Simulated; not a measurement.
# What r²SCAN and PBE0 cost for NHSeS

NHSeS (SMILES N=S=[Se]) has 4 atoms, and is taken here as neutral and with spin multiplicity 3, which need not be its ground state. A run at the PBE0/def2-TZVPD level (149 basis functions) finished in 23 s, on 1 thread of an Intel Xeon 6975P-C (Granite Rapids).

Neighbour distances: Se–S 2.10 Å, N–S 1.56 Å, N–H 1.03 Å. Single point, computed with an electronic-structure code. Settings: def2-TZVPD (149 functions); unrestricted. PBE0 took 23 s on 1 thread of an Intel Xeon 6975P-C (Granite Rapids). Result: energy −2854.57040 hartree.

Another geometry was used too. Neighbour distances: Se–S 2.08 Å, N–S 1.53 Å, N–H 1.01 Å. Single point, run with an electronic-structure code. Settings: def2-SVP (69 functions); unrestricted; no search from other starts. r²SCAN-D4 took 3.6 s on 1 thread of an Intel Xeon 6975P-C (Granite Rapids). Result: energy −2854.47706 hartree.

The PBE0/def2-TZVPD run was launched with `dft run input.yaml --threads 1 --pin off --max-ram 2610MiB --events-out events.jsonl --progress --plain --runs-dir runs`.

Each time is the wall time of a single run on a shared host, where other jobs can slow it. The times of the program are those of a development build of December 2026. Unless noted, its times include a search for a lower state from other starts. The results hold for the settings shown, and need not be converged.
